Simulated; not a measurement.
# Timings for Si2F2: PBE, CCSD(T) and more

Si2F2 has 4 atoms, and is taken here as neutral and with spin multiplicity 3, which need not be its ground state. A run at the CCSD(T)/def2-TZVPP level (146 basis functions) took 43 s, on 4 threads of an Arm Neoverse V1, building on an earlier run. Every run below took under a minute.

Neighbour distances: Si–Si 2.42 Å, Si–F 1.62 Å. Single points, computed with an electronic-structure code. Settings: unrestricted; no search from other starts. Each one ran with 4 threads of an Arm Neoverse V1.

| Method | Basis | Energy (hartree) | Correlation energy (hartree) | Wall time | Notes |
| --- | --- | --- | --- | --- | --- |
| LDA | def2-TZVP (136 functions) | −775.23375 | – | 0.75 s | started from an earlier run |
| PBE-D4 | def2-TZVP (136 functions) | −778.32779 | – | 1.3 s | started from an earlier run |
| r²SCAN-D4 | def2-TZVP (136 functions) | −778.66513 | – | 3.1 s | started from an earlier run |
| HF | STO-3G (28 functions) | −767.18879 | – | 0.15 s |  |
| BHLYP-D4 | def2-TZVP (136 functions) | −778.72981 | – | 1.8 s | started from an earlier run |
| PBE0-D4 | def2-TZVP (136 functions) | −778.36714 | – | 1.8 s | started from an earlier run |
| r²SCAN0-D4 | def2-TZVP (136 functions) | −778.62467 | – | 3.6 s | started from an earlier run |
| PBE-QIDH | def2-TZVP (136 functions) | −778.15574 | – | 2.5 s | 12 frozen orbitals; started from an earlier run |
| MP2 | def2-TZVP (136 functions) | −777.54818 | −0.67094 | 1.5 s | 12 frozen orbitals; started from an earlier run |
| RPA@PBE | def2-TZVP (136 functions) | −777.89444 | −1.07654 | 2.5 s | 12 frozen orbitals; started from an earlier run |
| CCSD(T) | def2-TZVPP (146 functions) | −777.60145 | −0.72385 | 43 s | 12 frozen orbitals; started from an earlier run |

No ratio to PBE-D4/def2-TZVP is drawn for the higher levels, because of different settings or a start from an earlier run.

The CCSD(T)/def2-TZVPP run was launched with `dft run in.yaml --threads 4 --pin off --events-out ev --progress --plain --max-ram 3916MiB`.

Each time is the wall time of a single run on a shared host, where other jobs can slow it. The program was a development build of December 2026, and later builds may differ in speed. Results belong to these settings; their convergence is not shown here.
